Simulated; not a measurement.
# How long does CCSD(T) take for C4H6Br2?

C4H6Br2 (SMILES C=C(CBr)CBr) has 12 atoms, and is taken here as neutral and with spin multiplicity 1. A run at the CCSD(T)/def2-SVP level (150 basis functions) finished in 45 s, on 4 threads of an Arm Neoverse V2.

Neighbour distances: C–Br 1.96 Å, C–C 1.34 to 1.49 Å, C–H 1.09 to 1.10 Å. Single points, computed with an electronic-structure code. Each run used 4 threads of an Arm Neoverse V2.

| Method | Basis | Energy (hartree) | Correlation energy (hartree) | Wall time | Notes |
| --- | --- | --- | --- | --- | --- |
| MP2 | def2-TZVPP (304 functions) | −5301.05800 | −1.22079 | 9.9 s | 22 frozen orbitals |
| CCSD(T) | def2-SVP (150 functions) | −5300.11875 | −1.08586 | 45 s | 22 frozen orbitals |

No cost ratio is given, since the runs differ in settings.

Another geometry was used too. Neighbour distances: C–Br 1.97 Å, C–C 1.33 to 1.50 Å, C–H 1.08 to 1.09 Å. Single point, computed with an electronic-structure code. Settings: def2-SVP (150 functions); no search from other starts. r²SCAN-D4 took 2.1 s on 4 threads of an Arm Neoverse V2. Result: energy −5303.47561 hartree.

The CCSD(T)/def2-SVP run was launched with `dft run input.yaml --threads 4 --pin off --max-ram 7830MiB --events-out events.jsonl --progress --plain --runs-dir runs`.

Each time is the wall time of a single run on a shared host, where other jobs can slow it. The times of the program are those of a development build of December 2026. Unless noted, its times include a search for a lower state from other starts. Results belong to these settings; their convergence is not shown here.
